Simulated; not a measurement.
# The cost of calculations on C5H9BrO

C5H9BrO (SMILES CC1(Br)CCOC1) has 16 atoms, and is taken here as neutral and with spin multiplicity 1. A run at the CCSD(T)/def2-SVP level (161 basis functions) finished in 4.0 min, on 2 threads of an Arm Neoverse N1. Every run below took under five minutes.

Neighbour distances: C–Br 1.96 Å, C–O 1.40 to 1.42 Å, C–C 1.52 to 1.54 Å, C–H 1.10 to 1.11 Å. Single points, computed with an electronic-structure code. Each one ran with 2 threads of an Arm Neoverse N1.
- MP2 (def2-TZVPP, 360 functions; 15 frozen orbitals): 46 s; energy −2843.31713 hartree, correlation energy −1.36723 hartree
- CCSD(T) (def2-SVP, 161 functions; 15 frozen orbitals): 4.0 min; energy −2842.54152 hartree, correlation energy −1.21014 hartree

No ratio is drawn from the two times, since the runs differ in settings.

Another geometry was used too. Neighbour distances: C–Br 1.99 Å, C–O 1.41 Å, C–C 1.52 to 1.55 Å, C–H 1.09 to 1.10 Å. Single point, computed with an electronic-structure code. Settings: def2-SVP (161 functions); no search from other starts. r²SCAN-D4 took 8.4 s on 2 threads of an Arm Neoverse N1. Result: energy −2844.64471 hartree, HOMO–LUMO gap 5.33 eV.

The CCSD(T)/def2-SVP run was launched with `dft run input.yaml --threads 2 --pin off --max-ram 5220MiB --events-out events.jsonl --progress --plain --runs-dir runs`.

Each time is the wall time of a single run on a host shared with other jobs, which makes it rough. The times of the program are those of a development build of December 2026. Unless noted, its times include a search for a lower state from other starts. Results belong to these settings; their convergence is not shown here.
